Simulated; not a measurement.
# How long does CCSD(T) take for SnSi2H3O?

SnSi2H3O has 7 atoms, and is taken here as neutral and with spin multiplicity 2. A run at the CCSD(T)/def2-SVP level (91 basis functions) finished in 23 s, on 2 threads of an Intel Xeon Platinum 8259CL (Cascade Lake). Every run below took under a minute.

Neighbour distances include: Sn–Si 2.70 Å, Si–Si 2.67 Å, Si–O 1.68 to 1.71 Å, Sn–H 2.00 Å. Single points, computed with an electronic-structure code. Settings: unrestricted; core potential. Hardware for each run: 2 threads of an Intel Xeon Platinum 8259CL (Cascade Lake).

| Method | Basis | Energy (hartree) | Correlation energy (hartree) | Dipole (D) | Wall time | Notes |
| --- | --- | --- | --- | --- | --- | --- |
| PBE0 | def2-TZVPD (209 functions) | −870.07812 | – | 1.51 | 15 s | also forces |
| MP2 | def2-TZVPP (207 functions) | −868.66790 | −0.76427 | – | 14 s | 15 frozen orbitals |
| CCSD(T) | def2-SVP (91 functions) | −868.09916 | −0.51418 | – | 23 s | 15 frozen orbitals |

No ratio to PBE0/def2-TZVPD is drawn for MP2/def2-TZVPP or CCSD(T)/def2-SVP, since the runs differ in settings.

The CCSD(T)/def2-SVP run was launched with `dft run input.yaml --threads 2 --pin off --max-ram 4350MiB --events-out events.jsonl --progress --plain --runs-dir runs`.

Times are wall-clock times, each measured once on a host shared with other jobs, which makes it rough. The program was a development build of December 2026, and later builds may differ in speed. Unless noted, its times include a search for a lower state from other starts. Results belong to these settings; their convergence is not shown here.
